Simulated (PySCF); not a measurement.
# What HCTH407 and PBE0 cost for C6H11FP

C6H11FP (SMILES FC1C[PH+](C2CC2)C1) has 19 atoms, and is taken here with a charge of +1 and with spin multiplicity 1. An NMR calculation at the PBE0/pcSseg-1 level (198 basis functions) took 35 s in PySCF, on 1 thread of an Arm Neoverse V2. Every run below took under a minute.

Neighbour distances include: C–P 1.79 to 1.83 Å, C–F 1.36 Å, C–C 1.49 to 1.55 Å, P–H 1.38 Å. NMR calculations, computed with PySCF 2.14.0 (with in-house routines). Settings: pcSseg-1 (198 functions); density fitting. Each one ran with 1 thread of an Arm Neoverse V2.
- HCTH407: 36 s; mean C shielding 149.6 ppm, mean H shielding 28.50 ppm, HOMO–LUMO gap 6.25 eV
- PW91: 36 s; mean C shielding 146.2 ppm, mean H shielding 28.47 ppm, HOMO–LUMO gap 6.16 eV
- PBE0 (also field gradients and fields on a grid): 35 s; mean C shielding 154.1 ppm, mean H shielding 28.58 ppm, HOMO–LUMO gap 8.50 eV

No ratio to HCTH407 is drawn for PBE0, since the runs differ in settings.

Times are wall-clock times, each measured once on a shared host, where other jobs can slow it. Results belong to these settings; their convergence is not shown here.
